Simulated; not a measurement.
# The cost of calculations on C6H6FN

C6H6FN (SMILES C=Cn1ccc(F)c1) has 14 atoms, and is taken here as neutral and with spin multiplicity 1. A run at the r²SCAN-D4/def2-SVP level (142 basis functions) needed 4.5 s, on 2 threads of an Arm Neoverse V1. Every run below took under ten seconds.

Neighbour distances: C–F 1.34 Å, C–N 1.36 to 1.39 Å, C–C 1.33 to 1.41 Å, C–H 1.07 to 1.08 Å. Single points, computed with an electronic-structure code. Each one ran with 2 threads of an Arm Neoverse V1.

| Method | Basis | Energy (hartree) | HOMO–LUMO gap (eV) | Wall time | Notes |
| --- | --- | --- | --- | --- | --- |
| r²SCAN-D4 | def2-SVP (142 functions) | −386.29977 | 4.14 | 4.5 s | no search from other starts |
| HF | STO-3G (46 functions) | −379.62165 | – | 0.32 s |  |

No ratio is drawn from the two times, since the runs differ in settings.

The r²SCAN-D4/def2-SVP run was launched with `dft run input.yaml --threads 2 --pin off --max-ram 5220MiB --events-out events.jsonl --progress --plain --runs-dir runs`.

Times are wall-clock times, each measured once on a host shared with other jobs, which makes it rough. The times of the program are those of a development build of December 2026. Unless noted, its times include a search for a lower state from other starts. The results hold for the settings shown, and need not be converged.
